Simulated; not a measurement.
# Timings for C2H8BNO: r²SCAN, CCSD(T) and more

C2H8BNO (SMILES CCOBN) has 13 atoms, and is taken here as neutral and with spin multiplicity 1. A run at the CCSD(T)/def2-SVP level (110 basis functions) finished in 9.3 s, on 2 threads of an Intel Xeon at 2.7 GHz.

Neighbour distances include: C–O 1.41 Å, B–O 1.37 Å, C–C 1.52 Å, B–N 1.41 Å. Single points, run with an electronic-structure code. Each run used 2 threads of an Intel Xeon at 2.7 GHz.

| Method | Basis | Energy (hartree) | Correlation energy (hartree) | Wall time | Notes |
| --- | --- | --- | --- | --- | --- |
| MP2 | def2-TZVPP (267 functions) | −235.47775 | −0.90214 | 6.0 s | 5 frozen orbitals |
| CCSD(T) | def2-SVP (110 functions) | −235.10623 | −0.80127 | 9.3 s | 5 frozen orbitals |

No cost ratio is given, since the runs differ in settings.

Another geometry was used too. Neighbour distances include: C–O 1.41 Å, B–O 1.35 Å, C–C 1.53 Å, B–N 1.40 Å. Single point, computed with an electronic-structure code. Settings: def2-SVP (110 functions); no search from other starts. r²SCAN-D4 took 1.8 s on 2 threads of an Intel Xeon at 2.7 GHz. Result: energy −235.62112 hartree.

The CCSD(T)/def2-SVP run was launched with `dft run input.yaml --threads 2 --pin off --max-ram 4350MiB --events-out events.jsonl --progress --plain --runs-dir runs`.

Times are wall-clock times, each measured once on a shared host, where other jobs can slow it. The times of the program are those of a development build of December 2026. Unless noted, its times include a search for a lower state from other starts. Results belong to these settings; their convergence is not shown here.
